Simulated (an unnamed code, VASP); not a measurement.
# The cost of calculations on BaTi2Bi2O

The system is a crystal of composition BaTi2Bi2O. A run at the r²SCAN level (6 atoms, 4×4×2 k mesh) took 9.4 min in VASP, with 1 MPI rank on an Intel Xeon.

Cell: 6 atoms, space group P4/mmm, edges of 4.115, 4.115 and 8.707 Å, angles of 90°, 24.58 Å³ per atom. Single points with forces and stress, run with VASP 6.6.1.
- LDA (plane waves to 520 eV with PAW (Ba_sv, Bi_d, O, Ti_sv); 6×6×3 mesh; no spin polarisation; also fields on a grid): 2.3 min with 1 MPI rank on an AMD EPYC 7R43 (Zen 3); no gap, pressure −5.6 GPa, largest force 0.355 eV/Å
- PBEsol (plane waves to 600 eV with PAW (Ba_sv, Bi_d, O, Ti_sv); 10×10×6 mesh; no spin polarisation; also fields on a grid): 9.7 min with 1 MPI rank on an Intel Xeon; no gap, pressure −3.6 GPa, largest force 0.220 eV/Å
- r²SCAN (plane waves to 660 eV with PAW (Ba_sv, Bi_d, O, Ti_sv); 4×4×2 mesh; spin-polarised; also populations): 9.4 min with 1 MPI rank on an Intel Xeon; no gap, pressure −0.8 GPa, largest force 0.186 eV/Å, net moment 1.00 μB

No ratio to LDA is drawn for r²SCAN, since the runs differ in hardware and settings. The time of r²SCAN includes a first step with PBE, which took 2.9 min.

The starting cell is the same as above. Relaxation of cell and atoms, run with the unnamed code. Further output: populations. Settings: plane waves to 500 eV with PAW; a 10×10×6 k mesh; spin-polarised; r²SCAN. Result: relaxed volume 24.10 Å³/atom, no gap, net moment 1.21 μB.

Each step of the r²SCAN (VASP) run was launched with `mpirun -np 1 vasp_std > vasp.out`.

Each time is the wall time of a single run on a host shared with other jobs, which makes it rough. The unnamed code was a development build of December 2026. Some runs may not have reached the lowest state. The results hold for the settings shown, and need not be converged.
